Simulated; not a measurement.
# The cost of calculations on C6H6BrF

C6H6BrF (SMILES FC1=C(Br)CCC=C1) has 14 atoms, and is taken here as neutral and with spin multiplicity 1. A run at the r²SCAN-D4/def2-SVP level (160 basis functions) finished in 8.1 s, on 2 threads of an Intel Xeon at 2.5 GHz (Skylake/Cascade Lake). Every run below took under ten seconds.

Neighbour distances: C–Br 1.90 Å, C–F 1.35 Å, C–C 1.33 to 1.53 Å, C–H 1.08 to 1.10 Å. Single points, run with an electronic-structure code. Each run used 2 threads of an Intel Xeon at 2.5 GHz (Skylake/Cascade Lake).

| Method | Basis | Energy (hartree) | HOMO–LUMO gap (eV) | Wall time | Notes |
| --- | --- | --- | --- | --- | --- |
| r²SCAN-D4 | def2-SVP (160 functions) | −2905.46834 | 3.52 | 8.1 s | no search from other starts |
| HF | STO-3G (59 functions) | −2870.59525 | – | 1.9 s |  |

No cost ratio is given, since the runs differ in settings.

The r²SCAN-D4/def2-SVP run was launched with `dft run input.yaml --threads 2 --pin off --max-ram 5220MiB --events-out events.jsonl --progress --plain --runs-dir runs`.

Times are wall-clock times, each measured once on a host shared with other jobs, which makes it rough. The program was a development build of December 2026, and later builds may differ in speed. Unless noted, its times include a search for a lower state from other starts. The results hold for the settings shown, and need not be converged.
